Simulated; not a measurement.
# What HF and r²SCAN cost for CCl2SiSn

CCl2SiSn has 5 atoms, and is taken here with a charge of +1 and with spin multiplicity 2. A run at the r²SCAN-D4/def2-SVP level (94 basis functions) needed 2.9 s, on 2 threads of an Intel Xeon Platinum 8375C (Ice Lake). Every run below took under ten seconds.

Neighbour distances: Sn–Cl 2.56 Å, Sn–Si 2.68 Å, C–Cl 1.69 to 1.80 Å, Si–C 1.87 Å. Single points, computed with an electronic-structure code. Settings: unrestricted. Hardware for each run: 2 threads of an Intel Xeon Platinum 8375C (Ice Lake).
- r²SCAN-D4 (def2-SVP, 94 functions; no search from other starts; core potential): 2.9 s; energy −1461.53130 hartree
- HF (STO-3G, 59 functions): 5.4 s; energy −7195.21368 hartree

No ratio is drawn from the two times, since the runs differ in settings. ⟨S²⟩ of the unrestricted determinant reaches 1.51, against 0.75 for a pure spin state.

The r²SCAN-D4/def2-SVP run was launched with `dft run input.yaml --threads 2 --pin off --max-ram 4350MiB --events-out events.jsonl --progress --plain --runs-dir runs`.

Each time is the wall time of a single run on a host shared with other jobs, which makes it rough. The times of the program are those of a development build of December 2026. Unless noted, its times include a search for a lower state from other starts. Results belong to these settings; their convergence is not shown here.
